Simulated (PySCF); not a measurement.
# Timings for CH6O2P: CAM-B3LYP and PBE0

CH6O2P (SMILES O=CO.[PH4+]) has 10 atoms, and is taken here with a charge of +1 and with spin multiplicity 1. An NMR calculation at the PBE0/pcSseg-2 level (235 basis functions) took 43 s in PySCF, on 1 thread of an Arm Neoverse N1. Every run below took under a minute.

Neighbour distances: C–O 1.22 to 1.30 Å, P–H 1.41 to 1.48 Å, O–H 0.97 Å, C–H 1.10 Å. No bond of normal length joins PH4 and CH2O2, which come within 1.59 Å. TDDFT calculation with polarisability, computed with PySCF 2.14.0 (with in-house routines). Settings: def2-SVPD (138 functions); density fitting. CAM-B3LYP (6 singlets and 2 triplets) took 21 s on 1 thread of an Arm Neoverse N1. Result: lowest singlet excitation 6.23 eV, HOMO–LUMO gap 10.94 eV.

The geometry is the same as above. NMR calculation with field gradients, run with PySCF 2.14.0 (with in-house routines). Settings: pcSseg-2 (235 functions); density fitting. PBE0 took 43 s on 1 thread of an Arm Neoverse N1. Result: mean C shielding 7.7 ppm, mean H shielding 23.46 ppm, HOMO–LUMO gap 8.24 eV.

Each time is the wall time of a single run on a shared host, where other jobs can slow it. Results belong to these settings; their convergence is not shown here.
